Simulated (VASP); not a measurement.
# Timings for Ag4CH: PBEsol and r²SCAN

The system is a slab of composition Ag4CH. A run at the r²SCAN level (6 atoms, 12×12×1 k mesh) needed 13 min in VASP, with 1 MPI rank on an Intel Xeon Platinum 8488C (Sapphire Rapids).

Cell: 6 atoms, edges of 2.904, 2.904 and 27.222 Å, angles of 90°, 90° and 120°. Single point with forces and stress, computed with VASP 6.6.1. Settings: plane waves to 580 eV with PAW (Ag, C, H); a 12×12×1 k mesh; no spin polarisation. r²SCAN took 13 min with 1 MPI rank on an Intel Xeon Platinum 8488C (Sapphire Rapids). Result: no gap, largest force 0.075 eV/Å.

The time of r²SCAN includes a first step with PBE, which took 3.8 min.

Another structure of this composition: 6 atoms, edges of 2.867, 2.867 and 26.182 Å, angles of 90°. Single point with forces and stress, computed with VASP 6.6.1. Settings: plane waves to 520 eV with PAW (Ag, C, H); a 10×10×1 k mesh; no spin polarisation. PBEsol took 4.7 min with 1 MPI rank on an Intel Xeon 6975P-C (Granite Rapids). Result: no gap, largest force 0.125 eV/Å.

Each step of the r²SCAN run was launched with `mpirun -np 1 vasp_std > vasp.out`.

Times are wall-clock times, each measured once on a host shared with other jobs, which makes it rough. The results hold for the settings shown, and need not be converged.
